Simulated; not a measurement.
# Timings for CH5AlF2OS: r²SCAN and B3LYP

CH5AlF2OS has 11 atoms, and is taken here as neutral and with spin multiplicity 1. A geometry optimisation at the B3LYP/6-31G level (72 basis functions) needed 3.0 min, on 2 threads of an Intel Xeon Platinum 8259CL (Cascade Lake). Every run below took under five minutes.

Neighbour distances at the start include: Al–S 2.26 Å, Al–F 1.70 Å, C–O 1.46 Å, S–H 1.38 Å. No bond of normal length joins AlHSF2 and CH4O, which come within 2.66 Å. Geometry optimisation, computed with an electronic-structure code. Settings: 6-31G (72 functions); unrestricted. B3LYP took 3.0 min on 2 threads of an Intel Xeon Platinum 8259CL (Cascade Lake). Result: energy −956.74745 hartree, dipole 6.05 D.

Neighbour distances at the start include: Al–S 2.21 Å, Al–F 1.63 Å, C–O 1.46 Å, S–H 1.36 Å. No bond of normal length joins AlHSF2 and CH4O, which come within 2.65 Å. Geometry optimisation, computed with an electronic-structure code. Settings: STO-3G (43 functions). r²SCAN took 64 s on 1 thread of an Arm Neoverse V2. Result: energy −944.88948 hartree, dipole 2.43 D.

The B3LYP/6-31G run was launched with `dft run input.yaml --threads 2 --pin off --max-ram 3072MiB --backend cpu --events-out ev --progress --plain --runs-dir out`.

Each time is the wall time of a single run on a host shared with other jobs, which makes it rough. The program was a development build of December 2026, and later builds may differ in speed. Unless noted, its times include a search for a lower state from other starts. Results belong to these settings; their convergence is not shown here.
